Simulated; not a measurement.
# The cost of calculations on C5H4ClNSi

C5H4ClNSi (SMILES N#CC1=C[SiH](Cl)C=C1) has 12 atoms, and is taken here as neutral and with spin multiplicity 1. A run at the CCSD(T)/def2-SVP level (140 basis functions) took 81 s, on 2 threads of an Intel Xeon at 2.5 GHz (Skylake/Cascade Lake). Every run below took under five minutes.

Neighbour distances include: Si–Cl 2.08 Å, Si–C 1.87 to 1.88 Å, C–N 1.16 Å, C–C 1.35 to 1.50 Å. Single points, computed with an electronic-structure code. Each run used 2 threads of an Intel Xeon at 2.5 GHz (Skylake/Cascade Lake).
- MP2 (def2-TZVPP, 326 functions; 16 frozen orbitals): 67 s; energy −995.93310 hartree, correlation energy −1.25414 hartree
- CCSD(T) (def2-SVP, 140 functions; 16 frozen orbitals): 81 s; energy −995.24506 hartree, correlation energy −1.10538 hartree

No ratio is drawn from the two times, since the runs differ in settings.

Another geometry was used too. Neighbour distances include: Si–Cl 2.01 Å, Si–C 1.89 Å, C–N 1.15 Å, C–C 1.34 to 1.47 Å. Single point, computed with an electronic-structure code. Settings: def2-SVP (140 functions); no search from other starts. r²SCAN-D4 took 7.9 s on 2 threads of an Intel Xeon at 2.5 GHz (Skylake/Cascade Lake). Result: energy −996.76125 hartree, HOMO–LUMO gap 3.14 eV.

The CCSD(T)/def2-SVP run was launched with `dft run input.yaml --threads 2 --pin off --max-ram 5220MiB --events-out events.jsonl --progress --plain --runs-dir runs`.

Each time is the wall time of a single run on a host shared with other jobs, which makes it rough. The program was a development build of December 2026, and later builds may differ in speed. Unless noted, its times include a search for a lower state from other starts. Results belong to these settings; their convergence is not shown here.
